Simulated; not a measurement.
# The cost of calculations on GeSiNH6

GeSiNH6 has 9 atoms, and is taken here with a charge of +1 and with spin multiplicity 1. A run at the CCSD(T)/def2-TZVP level (152 basis functions) finished in 10 s, on 2 threads of an Intel Xeon 6975P-C (Granite Rapids).

Neighbour distances include: Ge–Si 2.75 Å, Ge–N 2.14 Å, Si–N 1.81 Å, Ge–H 1.59 Å. Single points, computed with an electronic-structure code. Each one ran with 2 threads of an Intel Xeon 6975P-C (Granite Rapids).
- PBE0 (def2-TZVPD, 188 functions; also forces): 3.3 s; energy −2424.18479 hartree, HOMO–LUMO gap 5.43 eV
- CCSD(T) (def2-TZVP, 152 functions; 15 frozen orbitals): 10 s; energy −2422.66255 hartree, correlation energy −0.61730 hartree

No ratio is drawn from the two times, since the runs differ in settings.

The CCSD(T)/def2-TZVP run was launched with `dft run input.yaml --threads 2 --pin off --max-ram 4350MiB --events-out events.jsonl --progress --plain --runs-dir runs`.

Times are wall-clock times, each measured once on a host shared with other jobs, which makes it rough. The program was a development build of December 2026, and later builds may differ in speed. Unless noted, its times include a search for a lower state from other starts. The results hold for the settings shown, and need not be converged.
